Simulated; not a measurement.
# The cost of calculations on C8H19N

C8H19N (SMILES CC(C)CNCC(C)C) has 28 atoms, and is taken here as neutral and with spin multiplicity 1. A run at the MP2/cc-pVTZ level (527 basis functions) took 30 s, on 4 threads of an Arm Neoverse V2. Every run below took under a minute.

Neighbour distances: C–N 1.45 to 1.46 Å, C–C 1.53 Å, N–H 1.01 Å, C–H 1.09 to 1.10 Å. Single points, computed with an electronic-structure code. Each one ran with 4 threads of an Arm Neoverse V2.

| Method | Basis | Energy (hartree) | Dipole (D) | Wall time | Notes |
| --- | --- | --- | --- | --- | --- |
| PBE-D4 | def2-TZVPP | −370.68189 | 0.83 | 11 s | also forces |
| r²SCAN-D4 | def2-TZVPP | −370.95833 | 0.84 | 17 s | also forces |
| B3LYP-D4 | def2-TZVPP | −371.23863 | 0.87 | 19 s | also forces |
| PBE0-D4 | def2-TZVPP | −370.74788 | 0.88 | 19 s | also forces |
| ωB97M-V | def2-TZVPP | −370.97614 | 0.90 | 45 s | also forces |
| B2PLYP | def2-TZVPP | −370.83004 | – | 41 s |  |
| MP2 | cc-pVTZ (527 functions) | −370.21287 | – | 30 s |  |

At the same numerical settings on the same kind of machine, r²SCAN-D4/def2-TZVPP took about 1.6 times as long as PBE-D4/def2-TZVPP, and PBE0-D4/def2-TZVPP about 1.7 times. No ratio to PBE-D4/def2-TZVPP is drawn for ωB97M-V/def2-TZVPP, B2PLYP/def2-TZVPP or MP2/cc-pVTZ, because of different settings or possibly different loads on the hosts.

The MP2/cc-pVTZ run was launched with `dft run input.yaml --threads 4 --pin off --max-ram 11264MiB --backend cpu --events-out ev --progress --plain --runs-dir out`.

Each time is the wall time of a single run on a shared host, where other jobs can slow it. The times of the program are those of a development build of December 2026. Unless noted, its times include a search for a lower state from other starts. Results belong to these settings; their convergence is not shown here.
